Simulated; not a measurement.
# Timings for Be32PS31: PBEsol and HSE06

The system is a supercell of composition Be32PS31. A run at the HSE06 level (64 atoms, 1×1×1 shifted k mesh) took 14 s, on one NVIDIA GB200 GPU and 8 threads of an Arm Neoverse V2. Every run below took under a minute.

Cell: 64 atoms, edges of 9.676 Å, angles of 90°, 14.15 Å³ per atom. Single point with forces, populations and analysis of states, run with an electronic-structure code. Settings: plane waves to 420 eV with PAW; a 1×1×1 shifted k mesh; spin-polarised; symmetry off. HSE06 took 14 s on one NVIDIA GB200 GPU and 8 threads of an Arm Neoverse V2. Result: largest force 0.272 eV/Å.

At one k point in this cell, the results of HSE06 may be off.

Starting cell: 64 atoms, edges of 9.676 Å, angles of 90°, 14.15 Å³ per atom. Its atoms' positions may differ from those above. Relaxation of the atoms, run with an electronic-structure code. Further output: populations. Settings: plane waves to 420 eV with PAW; a 1×1×1 shifted k mesh; spin-polarised; symmetry off. PBEsol took 3.6 s on one NVIDIA GB200 GPU and 8 threads of an Arm Neoverse V2. Result: gap 0.32 eV, net moment 1.00 μB.

The HSE06 run was launched with `dft run in.yaml --threads 8 --pin off --max-ram 118750MiB --runs-dir r --events-out ev --progress --plain --backend cuda --devices 0, --max-vram 170GiB`.

Times are wall-clock times, each measured once on a host shared with other jobs, which makes it rough. Other jobs may have used the GPU too. The times of the program are those of a development build of December 2026. With spin, its times can include a search for a lower state. Gaps lie between the cell's highest filled and lowest empty level on the k mesh. The results hold for the settings shown, and need not be converged.
